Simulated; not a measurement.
# CH3MgSi: results and run times by method

CH3MgSi has 6 atoms, and is taken here with a charge of +1 and with spin multiplicity 1. A run at the CCSD(T)/def2-TZVPP level (147 basis functions) took 8.0 s, on 2 threads of an Intel Xeon 6975P-C (Granite Rapids). Every run below took under ten seconds.

Neighbour distances include: Mg–Si 2.45 Å, Si–C 1.80 Å, Mg–C 2.23 Å, Si–H 1.49 Å. Single points, run with an electronic-structure code. Settings: def2-TZVPP (147 functions). Hardware for each run: 2 threads of an Intel Xeon 6975P-C (Granite Rapids).

| Method | Energy (hartree) | Correlation energy (hartree) | HOMO–LUMO gap (eV) | Wall time | Notes |
| --- | --- | --- | --- | --- | --- |
| PBE-D4 | −528.85449 | – | – | 0.85 s |  |
| r²SCAN-D4 | −529.09734 | – | – | 1.6 s |  |
| B3LYP-D4 | −529.22500 | – | – | 1.1 s |  |
| PBE0-D4 | −528.90068 | – | 3.33 | 1.1 s |  |
| ωB97M-V | −529.12023 | – | – | 3.5 s |  |
| CCSD(T) | −528.38124 | −0.51716 | – | 8.0 s | 7 frozen orbitals |

On like hardware and at like settings, ωB97M-V took about 2.2 times as long as r²SCAN-D4, and CCSD(T) about 5.0 times.

The CCSD(T) run was launched with `dft run in.yaml --threads 2 --pin off --events-out ev --progress --plain --max-ram 4352MiB`.

Each time is the wall time of a single run on a host shared with other jobs, which makes it rough. The times of the program are those of a development build of December 2026. Unless noted, its times include a search for a lower state from other starts. Results belong to these settings; their convergence is not shown here.
